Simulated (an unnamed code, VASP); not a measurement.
# The cost of calculations on TlAlS3

The system is a crystal of composition TlAlS3. A relaxation of cell and atoms at the r²SCAN+rVV10 level (5 atoms, 6×6×6 k mesh) finished in 69 s in the unnamed code, on 2 threads of an Intel Xeon at 2.5 GHz (Skylake/Cascade Lake).

Starting cell: 5 atoms, space group Pm-3m, edges of 5.035 Å, angles of 90°, 25.52 Å³ per atom. Relaxation of cell and atoms, computed with the unnamed code. Settings: plane waves to 500 eV with PAW; a 6×6×6 k mesh; no spin polarisation. r²SCAN+rVV10 took 69 s on 2 threads of an Intel Xeon at 2.5 GHz (Skylake/Cascade Lake). Result: relaxed volume 26.32 Å³/atom, no gap.

The cell is the same as at the start above. Single point with fields on a grid, run with VASP 6.6.1. Settings: plane waves to 500 eV with PAW (Al, S, Tl_d); a 4×4×4 k mesh; no spin polarisation; PBEsol. Result: no gap, pressure 0.0 GPa.

The r²SCAN+rVV10 run was launched with `dft run input.yaml --threads 2 --pin off --max-ram 2211MiB --backend cpu --events-out ev --progress --plain --runs-dir out`.

Times are wall-clock times, each measured once on a host shared with other jobs, which makes it rough. The unnamed code was a development build of December 2026, and later builds may differ in speed. Results belong to these settings; their convergence is not shown here.
